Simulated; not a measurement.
# The cost of calculations on GaSi2H2OF

GaSi2H2OF has 7 atoms, and is taken here as neutral and with spin multiplicity 1. A run at the r²SCAN-D4/def2-SVP level (106 basis functions) took 1.0 s, on 2 threads of an Intel Xeon 6975P-C (Granite Rapids). Every run below took under ten seconds.

Neighbour distances include: Ga–Si 2.62 Å, Ga–O 2.20 Å, Si–F 1.74 Å, Si–O 1.58 to 1.95 Å. Single points, computed with an electronic-structure code. Each run used 2 threads of an Intel Xeon 6975P-C (Granite Rapids).
- r²SCAN-D4 (def2-SVP, 106 functions; no search from other starts): 1.0 s; energy −2679.46913 hartree, HOMO–LUMO gap 3.05 eV
- HF (STO-3G, 48 functions): 0.66 s; energy −2645.07779 hartree

No ratio is drawn from the two times, since the runs differ in settings.

The r²SCAN-D4/def2-SVP run was launched with `dft run input.yaml --threads 2 --pin off --max-ram 4350MiB --events-out events.jsonl --progress --plain --runs-dir runs`.

Each time is the wall time of a single run on a host shared with other jobs, which makes it rough. The times of the program are those of a development build of December 2026. Unless noted, its times include a search for a lower state from other starts. Results belong to these settings; their convergence is not shown here.
